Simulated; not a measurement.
# C4H9BNP: results and run times by method

C4H9BNP (SMILES C=C=CCNBP) has 16 atoms, and is taken here as neutral and with spin multiplicity 1. A run at the CCSD(T)/def2-SVP level (147 basis functions) finished in 31 s, on 4 threads of an Arm Neoverse V1. Every run below took under a minute.

Neighbour distances include: B–P 1.93 Å, C–N 1.46 Å, C–C 1.31 to 1.51 Å, B–N 1.39 Å. Single points, computed with an electronic-structure code. Each one ran with 4 threads of an Arm Neoverse V1.

| Method | Basis | Energy (hartree) | Correlation energy (hartree) | Wall time | Notes |
| --- | --- | --- | --- | --- | --- |
| MP2 | def2-TZVPP (354 functions) | −577.75852 | −1.10515 | 10 s | 11 frozen orbitals |
| CCSD(T) | def2-SVP (147 functions) | −577.29168 | −1.01637 | 31 s | 11 frozen orbitals |

No cost ratio is given, since the runs differ in settings.

Another geometry was used too. Neighbour distances include: B–P 1.91 Å, C–N 1.45 Å, C–C 1.29 to 1.51 Å, B–N 1.38 Å. Single point, run with an electronic-structure code. Settings: def2-SVP (147 functions); no search from other starts. r²SCAN-D4 took 2.2 s on 4 threads of an Arm Neoverse V1. Result: energy −578.30895 hartree.

The CCSD(T)/def2-SVP run was launched with `dft run input.yaml --threads 4 --pin off --max-ram 7830MiB --events-out events.jsonl --progress --plain --runs-dir runs`.

Times are wall-clock times, each measured once on a shared host, where other jobs can slow it. The times of the program are those of a development build of December 2026. Unless noted, its times include a search for a lower state from other starts. Results belong to these settings; their convergence is not shown here.
